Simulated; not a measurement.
Timings for AlO3: PBE and r²SCAN

The system is a crystal of composition AlO3. A run at the r²SCAN level (8 atoms, 10×12×6 k mesh) needed 3.4 min, on 1 thread of an Intel Xeon at 2.7 GHz. Every run below took under five minutes.

Cell: 8 atoms, space group P2_1/m, edges of 3.704, 2.985 and 8.062 Å, angles of 90°, 102.6° and 90°, 10.87 Å³ per atom. Single points with populations, computed with an electronic-structure code. Settings: a 10×12×6 k mesh; spin-polarised. Hardware for each run: 1 thread of an Intel Xeon at 2.7 GHz.

Method  Basis        Gap (eV)  Pressure (GPa)  Largest force (eV/Å)  Net moment (μB)  Wall time  Notes
PBE     PAW, 420 eV  0.29      –               –                     2.00             50 s       started from an earlier run; also analysis of states
r²SCAN  PAW, 500 eV  0.23      −5.3            0.361                 2.00             3.4 min    also forces and stress

No cost ratio is given, since the runs differ in settings.

The r²SCAN run was launched with:
    dft run input.yaml --threads 1 --pin off --max-ram 2560MiB --backend cpu --events-out ev --progress --plain --runs-dir out

Times are wall-clock times, each measured once on a host shared with other jobs, which makes it rough. The program was a development build of December 2026, and later builds may differ in speed. With spin, its times can include a search for a lower state. Gaps are read on the k mesh, which can miss the band edges. Some runs may not have reached the lowest state. Results belong to these settings; their convergence is not shown here.
